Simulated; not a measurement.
# How long does r²SCAN take for GaBH4?

GaBH4 has 6 atoms, and is taken here as neutral and with spin multiplicity 1. A run at the r²SCAN-D4/def2-SVP level (66 basis functions) took 0.84 s, on 1 thread of an Intel Xeon 6975P-C (Granite Rapids). Every run below took under ten seconds.

Neighbour distances: Ga–B 1.32 Å, Ga–H 1.07 to 1.23 Å. Single points, run with an electronic-structure code. Each one ran with 1 thread of an Intel Xeon 6975P-C (Granite Rapids).

| Method | Basis | Energy (hartree) | HOMO–LUMO gap (eV) | Wall time | Notes |
| --- | --- | --- | --- | --- | --- |
| r²SCAN-D4 | def2-SVP (66 functions) | −1950.84740 | 2.33 | 0.84 s | no search from other starts |
| HF | STO-3G (27 functions) | −1926.90510 | – | 0.14 s |  |

No ratio is drawn from the two times, since the runs differ in settings.

The r²SCAN-D4/def2-SVP run was launched with `dft run input.yaml --threads 1 --pin off --max-ram 2610MiB --events-out events.jsonl --progress --plain --runs-dir runs`.

Times are wall-clock times, each measured once on a shared host, where other jobs can slow it. The program was a development build of December 2026, and later builds may differ in speed. Unless noted, its times include a search for a lower state from other starts. The results hold for the settings shown, and need not be converged.
